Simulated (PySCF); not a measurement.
C3H11F3Si3 at 2 levels of theory: results, times and hardware

C3H11F3Si3 (SMILES C[SiH]([SiH3])[SiH](C)C(F)(F)F) has 20 atoms, and is taken here as neutral and with spin multiplicity 1. An NMR calculation at the HSE06/pcSseg-1 level (229 basis functions) needed 93 s in PySCF, on 1 thread of an Intel Xeon Platinum 8488C (Sapphire Rapids). Every run below took under five minutes.

Neighbour distances include: Si–Si 2.34 to 2.36 Å, Si–C 1.91 to 1.95 Å, C–F 1.34 to 1.38 Å, Si–H 1.46 to 1.48 Å. NMR calculation, run with PySCF 2.14.0 (with in-house routines). Settings: pcSseg-1 (229 functions); density fitting; continuum solvent, dimethylsulfoxide. HSE06 took 93 s on 1 thread of an Intel Xeon Platinum 8488C (Sapphire Rapids). Result: mean C shielding 141.9 ppm, mean H shielding 29.54 ppm, HOMO–LUMO gap 7.00 eV.

Another geometry was used too. Neighbour distances include: Si–Si 2.33 to 2.34 Å, Si–C 1.90 to 1.96 Å, C–F 1.35 Å, Si–H 1.46 to 1.48 Å. NMR calculation, run with PySCF 2.14.0 (with in-house routines). Settings: pcSseg-1 (229 functions); density fitting; continuum solvent, methanol. B3LYP took 53 s on 1 thread of an Intel Xeon Platinum 8488C (Sapphire Rapids). Result: mean C shielding 139.0 ppm, mean H shielding 29.88 ppm, HOMO–LUMO gap 7.38 eV.

Times are wall-clock times, each measured once on a shared host, where other jobs can slow it. Results belong to these settings; their convergence is not shown here.
